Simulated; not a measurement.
# How long does CCSD(T) take for C6H3BrN2?

C6H3BrN2 (SMILES C#Cc1cnc(Br)nc1) has 12 atoms, and is taken here as neutral and with spin multiplicity 1. A run at the CCSD(T)/def2-SVP level (159 basis functions) took 87 s, on 2 threads of an Intel Xeon Platinum 8488C (Sapphire Rapids). Every run below took under five minutes.

Neighbour distances: C–Br 1.90 Å, C–N 1.33 to 1.34 Å, C–C 1.23 to 1.42 Å, C–H 1.08 to 1.10 Å. Single points, run with an electronic-structure code. Each run used 2 threads of an Intel Xeon Platinum 8488C (Sapphire Rapids).

| Method | Basis | Energy (hartree) | Correlation energy (hartree) | Wall time | Notes |
| --- | --- | --- | --- | --- | --- |
| MP2 | def2-TZVPP (338 functions) | −2911.88685 | −1.57838 | 23 s | 17 frozen orbitals |
| CCSD(T) | def2-SVP (159 functions) | −2911.00142 | −1.38851 | 87 s | 17 frozen orbitals |

No cost ratio is given, since the runs differ in settings.

Another geometry was used too. Neighbour distances: C–Br 1.88 Å, C–N 1.32 Å, C–C 1.20 to 1.41 Å, C–H 1.05 to 1.08 Å. Single point, computed with an electronic-structure code. Settings: def2-SVP (159 functions); no search from other starts. r²SCAN-D4 took 2.8 s on 2 threads of an Intel Xeon Platinum 8488C (Sapphire Rapids). Result: energy −2913.26093 hartree, HOMO–LUMO gap 3.83 eV.

The CCSD(T)/def2-SVP run was launched with `dft run input.yaml --threads 2 --pin off --max-ram 5220MiB --events-out events.jsonl --progress --plain --runs-dir runs`.

Each time is the wall time of a single run on a shared host, where other jobs can slow it. The program was a development build of December 2026, and later builds may differ in speed. Unless noted, its times include a search for a lower state from other starts. Results belong to these settings; their convergence is not shown here.
